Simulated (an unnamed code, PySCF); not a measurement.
Timings for C3H12Si3: r²SCAN and more

C3H12Si3 (SMILES C=CC([SiH3])([SiH3])[SiH3]) has 18 atoms, and is taken here as neutral and with spin multiplicity 1.

Neighbour distances: Si–C 1.91 Å, C–C 1.32 to 1.49 Å, Si–H 1.46 to 1.47 Å, C–H 1.08 to 1.09 Å. Single points, computed with the unnamed code. Each run used 2 threads of an Intel Xeon at 2.7 GHz.

Method     Basis                     Energy (hartree)  Wall time  Notes
r²SCAN-D4  def2-SVP (156 functions)  −989.46170        3.6 s      no search from other starts
HF         STO-3G (54 functions)     −975.98981        0.74 s

No ratio is drawn from the two times, since the runs differ in settings.

Neighbour distances: Si–C 1.91 Å, C–C 1.32 to 1.49 Å, Si–H 1.46 to 1.47 Å, C–H 1.08 to 1.09 Å. TDDFT calculation with polarisability and fields on a grid, run with PySCF 2.14.0 (with in-house routines). Settings: def2-SVPD (228 functions); density fitting; PBE0 (6 singlets and 2 triplets). Result: lowest singlet excitation 6.31 eV, HOMO–LUMO gap 6.99 eV.

The r²SCAN-D4/def2-SVP run was launched with:
    dft run input.yaml --threads 2 --pin off --max-ram 5220MiB --events-out events.jsonl --progress --plain --runs-dir runs

Times are wall-clock times, each measured once on a host shared with other jobs, which makes it rough. The unnamed code was a development build of December 2026, and later builds may differ in speed. Unless noted, its times include a search for a lower state from other starts. Results belong to these settings; their convergence is not shown here.
